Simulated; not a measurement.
# What PBE and CCSD(T) cost for CH2OS2

CH2OS2 has 6 atoms, and is taken here as neutral and with spin multiplicity 1. A run at the CCSD(T)/def2-TZVPP level (174 basis functions) finished in 14 s, on 2 threads of an Intel Xeon 6975P-C (Granite Rapids). Every run below took under a minute.

Neighbour distances: S–O 1.60 Å, C–S 1.64 to 1.68 Å, O–H 1.00 Å, C–H 1.09 Å. Single points, computed with an electronic-structure code. Settings: def2-TZVPP (174 functions). Hardware for each run: 2 threads of an Intel Xeon 6975P-C (Granite Rapids).

| Method | Energy (hartree) | Correlation energy (hartree) | HOMO–LUMO gap (eV) | Wall time | Notes |
| --- | --- | --- | --- | --- | --- |
| PBE-D4 | −910.51270 | – | – | 0.95 s |  |
| r²SCAN-D4 | −910.85584 | – | – | 1.7 s |  |
| B3LYP-D4 | −911.00559 | – | – | 1.7 s |  |
| PBE0-D4 | −910.56474 | – | 4.80 | 1.6 s |  |
| ωB97M-V | −910.88154 | – | – | 3.7 s |  |
| CCSD(T) | −909.80019 | −0.82102 | – | 14 s | 12 frozen orbitals |

At the same numerical settings on the same kind of machine, ωB97M-V took about 2.1 times as long as r²SCAN-D4, and CCSD(T) about 7.9 times.

The CCSD(T) run was launched with `dft run in.yaml --threads 2 --pin off --events-out ev --progress --plain --max-ram 4352MiB`.

Each time is the wall time of a single run on a host shared with other jobs, which makes it rough. The program was a development build of December 2026, and later builds may differ in speed. Unless noted, its times include a search for a lower state from other starts. Results belong to these settings; their convergence is not shown here.
